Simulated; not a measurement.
# C2H9BSi2 at 2 levels of theory: results, times and hardware

C2H9BSi2 has 14 atoms, and is taken here with a charge of −1 and with spin multiplicity 2. A run at the LC-ωPBE/ANO-RCC-VTZP level (284 basis functions) needed 21 s, on 4 threads of an Arm Neoverse V1. Every run below took under a minute.

Neighbour distances include: Si–Si 2.32 Å, Si–C 1.77 Å, B–Si 2.14 Å, C–C 1.45 Å. Single point with forces, computed with an electronic-structure code. Settings: cc-pVTZ (284 functions); unrestricted. LDA took 6.5 s on 4 threads of an Arm Neoverse V1. Result: energy −682.06608 hartree.

Another geometry was used too. Neighbour distances include: Si–Si 2.44 Å, Si–C 1.86 Å, B–Si 2.25 Å, C–C 1.52 Å. The geometry need not be a minimum. Single point, computed with an electronic-structure code. Settings: ANO-RCC-VTZP (284 functions); restricted open-shell; density fitting. LC-ωPBE took 21 s on 4 threads of an Arm Neoverse V1. Result: energy −686.44017 hartree.

The LC-ωPBE/ANO-RCC-VTZP run was launched with `dft run in.yaml --threads 4 --pin off --events-out ev --progress --plain --max-ram 10444MiB`.

Times are wall-clock times, each measured once on a host shared with other jobs, which makes it rough. The times of the program are those of a development build of December 2026. Unless noted, its times include a search for a lower state from other starts. Results belong to these settings; their convergence is not shown here.
